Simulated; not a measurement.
# MnFeAs: results and run times by method

The system is a crystal of composition MnFeAs. A relaxation of cell and atoms at the r²SCAN level (6 atoms, 6×6×4 k mesh) took 8.4 min, on 1 thread of an Arm Neoverse V1. Every run below took under ten minutes.

Starting cell: 6 atoms, space group P4/nmm, edges of 3.743, 3.743 and 5.995 Å, angles of 90°, 14.00 Å³ per atom. Relaxations of cell and atoms, run with an electronic-structure code.
- PBE (plane waves to 420 eV with PAW; 10×10×8 mesh; no spin polarisation): 6.3 min on 1 thread of an Arm Neoverse N1; relaxed volume 12.27 Å³/atom, no gap
- r²SCAN (plane waves to 500 eV with PAW; 6×6×4 mesh; spin-polarised; also populations): 8.4 min on 1 thread of an Arm Neoverse V1; relaxed volume 14.64 Å³/atom, no gap, net moment 3.68 μB

No ratio is drawn from the two times, since the runs differ in hardware and settings.

The r²SCAN run was launched with `dft run input.yaml --threads 1 --pin off --max-ram 2560MiB --backend cpu --events-out ev --progress --plain --runs-dir out`.

Each time is the wall time of a single run on a shared host, where other jobs can slow it. The program was a development build of December 2026, and later builds may differ in speed. With spin, its times can include a search for a lower state. Some runs may not have reached the lowest state. Results belong to these settings; their convergence is not shown here.
